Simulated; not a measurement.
# The cost of calculations on MnC6

The system is a crystal of composition MnC6. A run at the r²SCAN level (7 atoms, 8×8×8 k mesh) finished in 60 s, on 1 thread of an Intel Xeon 6975P-C (Granite Rapids). Every run below took under five minutes.

Starting cell: 7 atoms, space group I4/mmm, edges of 4.963 Å, angles of 105.7°, 105.7° and 117.3°, 13.26 Å³ per atom. Relaxation of cell and atoms, computed with an electronic-structure code. Further output: populations. Settings: plane waves to 420 eV with PAW; a 4×4×4 k mesh; spin-polarised. PBE took 66 s on 1 thread of an Intel Xeon 6975P-C (Granite Rapids). Result: relaxed volume 21.16 Å³/atom, gap 0.44 eV, net moment 5.00 μB.

Another cell: 7 atoms, space group I4/mmm, edges of 6.178 Å, angles of 100°, 100° and 130.7°, 23.22 Å³ per atom. Single point with forces, stress and populations, computed with an electronic-structure code. Settings: plane waves to 500 eV with PAW; an 8×8×8 k mesh; spin-polarised. r²SCAN took 60 s on 1 thread of an Intel Xeon 6975P-C (Granite Rapids). Result: gap 0.58 eV, pressure −1.5 GPa, largest force 1.004 eV/Å, net moment 5.00 μB.

The forces show that the atoms are well away from equilibrium.

The r²SCAN run was launched with `dft run input.yaml --threads 1 --pin off --max-ram 2560MiB --backend cpu --events-out ev --progress --plain --runs-dir out`.

Each time is the wall time of a single run on a shared host, where other jobs can slow it. The program was a development build of December 2026, and later builds may differ in speed. With spin, its times can include a search for a lower state. Gaps are read on the k mesh, which can miss the band edges. Some runs may not have reached the lowest state. Results belong to these settings; their convergence is not shown here.
